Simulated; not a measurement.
Timings for CH10OSi4: r²SCAN, CCSD(T) and more

CH10OSi4 (SMILES O=C[SiH2][SiH2][SiH2][SiH3]) has 16 atoms, and is taken here as neutral and with spin multiplicity 1. A run at the CCSD(T)/def2-SVP level (150 basis functions) needed 36 s, on 2 threads of an Arm Neoverse V2. Every run below took under a minute.

Neighbour distances include: Si–Si 2.35 to 2.36 Å, Si–C 1.95 Å, C–O 1.22 Å, Si–H 1.50 to 1.51 Å. Single points, run with an electronic-structure code. Each run used 2 threads of an Arm Neoverse V2.

Method   Basis                       Energy (hartree)  Correlation energy (hartree)  Wall time  Notes
MP2      def2-TZVPP (370 functions)  −1275.22595       −0.88945                      22 s       22 frozen orbitals
CCSD(T)  def2-SVP (150 functions)    −1274.62515       −0.83228                      36 s       22 frozen orbitals

No cost ratio is given, since the runs differ in settings.

Another geometry was used too. Neighbour distances include: Si–Si 2.31 to 2.33 Å, Si–C 1.92 Å, C–O 1.21 Å, Si–H 1.46 to 1.48 Å. Single point, computed with an electronic-structure code. Settings: def2-SVP (150 functions); no search from other starts. r²SCAN-D4 took 4.5 s on 2 threads of an Arm Neoverse V2. Result: energy −1276.65389 hartree, HOMO–LUMO gap 3.36 eV.

The CCSD(T)/def2-SVP run was launched with:
    dft run input.yaml --threads 2 --pin off --max-ram 5220MiB --events-out events.jsonl --progress --plain --runs-dir runs

Each time is the wall time of a single run on a shared host, where other jobs can slow it. The program was a development build of December 2026, and later builds may differ in speed. Unless noted, its times include a search for a lower state from other starts. The results hold for the settings shown, and need not be converged.
